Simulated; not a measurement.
# LiMg15O16: results and run times by method

The system is a supercell of composition LiMg15O16. A run at the r²SCAN level (32 atoms, 1×1×1 shifted k mesh) took 9.4 s, on one NVIDIA H100 GPU and 2 threads of an AMD EPYC 7R13 (Zen 3).

Cell: 32 atoms, edges of 7.369 Å, angles of 109.5°, 9.63 Å³ per atom. Single points with forces, computed with an electronic-structure code. Settings: spin-polarised; total moment held. Hardware for each run: one NVIDIA H100 GPU and 2 threads of an AMD EPYC 7R13 (Zen 3).

| Method | Basis | k mesh | Gap (eV) | Largest force (eV/Å) | Net moment (μB) | Wall time | Notes |
| --- | --- | --- | --- | --- | --- | --- | --- |
| LDA | PAW (an earlier set), 420 eV | 1×1×1 shifted | none | 0.120 | 1.00 | 10 s |  |
| PBE | PAW (an earlier set), 420 eV | 1×1×1 | none | 0.049 | 1.00 | 22 s | started from an earlier run |
| r²SCAN | PAW (an earlier set), 500 eV | 1×1×1 shifted | none | 0.073 | 1.00 | 9.4 s |  |

No ratio to PBE is drawn for r²SCAN, since the runs differ in settings.

Another structure of this composition, at the start: 32 atoms, edges of 7.282 Å, angles of 109.5°, 9.29 Å³ per atom. Relaxation of the atoms, computed with an electronic-structure code. Further output: populations. Settings: plane waves to 500 eV with PAW; a 2×2×2 shifted k mesh; spin-polarised. r²SCAN took 2.1 min on 8 threads of an Intel Xeon at 2.7 GHz. Result: no gap, net moment 1.00 μB.

The r²SCAN (relaxation) run was launched with `dft run input.yaml --threads 8 --pin off --max-ram 20480MiB --backend cpu --events-out ev --progress --plain --runs-dir out`.

Each time is the wall time of a single run on a shared host, where other jobs can slow it. Other jobs may have used the GPU too. The program was a development build of December 2026, and later builds may differ in speed. With spin, its times can include a search for a lower state. The 1×1×1 and 2×2×2 meshes are coarse, and a denser one would cost more. Some runs may not have reached the lowest state. Results belong to these settings; their convergence is not shown here.
